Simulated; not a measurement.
# The cost of calculations on C3H5K

C3H5K (SMILES [CH2][C]C.[K]) has 9 atoms, and is taken here as neutral and with spin multiplicity 3, which need not be its ground state. A run at the r²SCAN-D4/def2-SVP level (91 basis functions) finished in 3.0 s, on 2 threads of an Arm Neoverse V2. Every run below took under ten seconds.

Neighbour distances: C–C 1.32 to 1.45 Å, C–H 1.08 to 1.11 Å. No bond of normal length joins C3H5 and K, which come within 3.45 Å. Single points, computed with an electronic-structure code. Settings: unrestricted. Each one ran with 2 threads of an Arm Neoverse V2.
- r²SCAN-D4 (def2-SVP, 91 functions; no search from other starts): 3.0 s; energy −716.86314 hartree
- HF (STO-3G, 33 functions): 0.18 s; energy −708.09786 hartree

No cost ratio is given, since the runs differ in settings. ⟨S²⟩ of the unrestricted determinant reaches 2.38, against 2.00 for a pure spin state.

The r²SCAN-D4/def2-SVP run was launched with `dft run input.yaml --threads 2 --pin off --max-ram 4350MiB --events-out events.jsonl --progress --plain --runs-dir runs`.

Each time is the wall time of a single run on a host shared with other jobs, which makes it rough. The times of the program are those of a development build of December 2026. Unless noted, its times include a search for a lower state from other starts. The results hold for the settings shown, and need not be converged.
